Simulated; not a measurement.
# The cost of calculations on C5H10O2

C5H10O2 (SMILES CC1(CO)CCO1) has 17 atoms, and is taken here as neutral and with spin multiplicity 1. A run at the r²SCAN-D4/def2-SVP level (148 basis functions) needed 1.8 s, on 4 threads of an Arm Neoverse V1. Every run below took under ten seconds.

Neighbour distances: C–O 1.40 to 1.44 Å, C–C 1.52 to 1.54 Å, O–H 0.96 Å, C–H 1.09 to 1.10 Å. Single points, run with an electronic-structure code. Each run used 4 threads of an Arm Neoverse V1.

| Method | Basis | Energy (hartree) | Wall time | Notes |
| --- | --- | --- | --- | --- |
| r²SCAN-D4 | def2-SVP (148 functions) | −346.50028 | 1.8 s | no search from other starts |
| HF | STO-3G (45 functions) | −340.52370 | 0.20 s |  |

No ratio is drawn from the two times, since the runs differ in settings.

The r²SCAN-D4/def2-SVP run was launched with `dft run input.yaml --threads 4 --pin off --max-ram 8700MiB --events-out events.jsonl --progress --plain --runs-dir runs`.

Times are wall-clock times, each measured once on a shared host, where other jobs can slow it. The times of the program are those of a development build of December 2026. Unless noted, its times include a search for a lower state from other starts. The results hold for the settings shown, and need not be converged.
